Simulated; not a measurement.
# How long does HSE06 take for ZrZn35O36?

The system is a supercell of composition ZrZn35O36 with a charge of +1 per cell. A run at the HSE06 level (72 atoms, 1×1×1 k mesh) took 8.1 min, on 8 threads of an Intel Xeon at 2.5 GHz (Skylake/Cascade Lake), building on an earlier run. Every run below took under ten minutes.

Cell: 72 atoms, edges of 9.840, 9.840 and 10.588 Å, angles of 90°, 90° and 120°, 12.33 Å³ per atom. Single points with forces, computed with an electronic-structure code. Settings: spin-polarised; total moment held. Each one ran with 8 threads of an Intel Xeon at 2.5 GHz (Skylake/Cascade Lake).

| Method | Basis | k mesh | Gap (eV) | Largest force (eV/Å) | Net moment (μB) | Wall time | Notes |
| --- | --- | --- | --- | --- | --- | --- | --- |
| PBE | PAW (an earlier set), 420 eV | 2×2×2 shifted | none | 0.078 | 1.00 | 3.4 min | started from an earlier run; also populations, field gradients and analysis of states |
| r²SCAN | PAW (an earlier set), 500 eV | 2×2×2 shifted | none | 0.114 | 1.00 | 8.0 min |  |
| HSE06 | PAW (an earlier set), 420 eV | 1×1×1 | 0.30 | 0.296 | 1.00 | 8.1 min | started from an earlier run; also populations, field gradients and analysis of states |

No ratio to PBE is drawn for r²SCAN or HSE06, since the runs differ in settings. At one k point in this cell, the results of HSE06 may be off.

The HSE06 run was launched with `dft run input.yaml --threads 8 --pin off --max-ram 19783MiB --backend cpu --events-out ev --progress --plain --runs-dir out`.

Times are wall-clock times, each measured once on a host shared with other jobs, which makes it rough. The times of the program are those of a development build of December 2026. With spin, its times can include a search for a lower state. Gaps lie between the cell's highest filled and lowest empty level on the k mesh. The 1×1×1 mesh is coarse, and a denser one would cost more. The results hold for the settings shown, and need not be converged.
